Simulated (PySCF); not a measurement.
# What B97-2 and B3LYP cost for C5H6O2SeSi

C5H6O2SeSi (SMILES O=c1ccoc([SeH])c1[SiH3]) has 15 atoms, and is taken here as neutral and with spin multiplicity 1. A run at the B3LYP/def2-SVP level (178 basis functions) took 13 s in PySCF, on 1 thread of an AMD EPYC 7B13 (Zen 3). Every run below took under a minute.

Neighbour distances include: C–Se 1.90 Å, Si–C 1.89 Å, C–O 1.23 to 1.35 Å, C–C 1.34 to 1.45 Å. NMR calculation, computed with PySCF 2.14.0 (with in-house routines). Settings: pcSseg-1 (214 functions); density fitting; continuum solvent, benzene. B97-2 took 32 s on 1 thread of an AMD EPYC 7B13 (Zen 3). Result: mean C shielding 34.2 ppm, mean H shielding 26.50 ppm, HOMO–LUMO gap 5.44 eV.

The geometry is the same as above. Single point, computed with PySCF 2.14.0 (with in-house routines). Settings: def2-SVP (178 functions); density fitting; continuum solvent, benzene. B3LYP took 13 s on 1 thread of an AMD EPYC 7B13 (Zen 3). Result: energy −3035.01401 hartree, HOMO–LUMO gap 5.32 eV, dipole 3.55 D.

Times are wall-clock times, each measured once on a shared host, where other jobs can slow it. Results belong to these settings; their convergence is not shown here.
